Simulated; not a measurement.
# What HF and r²SCAN cost for CH6BNSe

CH6BNSe (SMILES C[NH+]1[BH2-][Se]1) has 10 atoms, and is taken here as neutral and with spin multiplicity 1. A run at the r²SCAN-D4/def2-SVP level (104 basis functions) needed 1.8 s, on 2 threads of an Arm Neoverse V1. Every run below took under ten seconds.

Neighbour distances include: N–Se 1.96 Å, B–Se 2.06 Å, C–N 1.45 Å, B–N 1.52 Å. Single points, run with an electronic-structure code. Each run used 2 threads of an Arm Neoverse V1.

| Method | Basis | Energy (hartree) | Wall time | Notes |
| --- | --- | --- | --- | --- |
| r²SCAN-D4 | def2-SVP (104 functions) | −2522.40542 | 1.8 s | no search from other starts |
| HF | STO-3G (39 functions) | −2492.58496 | 0.20 s |  |

No cost ratio is given, since the runs differ in settings.

The r²SCAN-D4/def2-SVP run was launched with `dft run input.yaml --threads 2 --pin off --max-ram 4350MiB --events-out events.jsonl --progress --plain --runs-dir runs`.

Times are wall-clock times, each measured once on a host shared with other jobs, which makes it rough. The times of the program are those of a development build of December 2026. Unless noted, its times include a search for a lower state from other starts. Results belong to these settings; their convergence is not shown here.
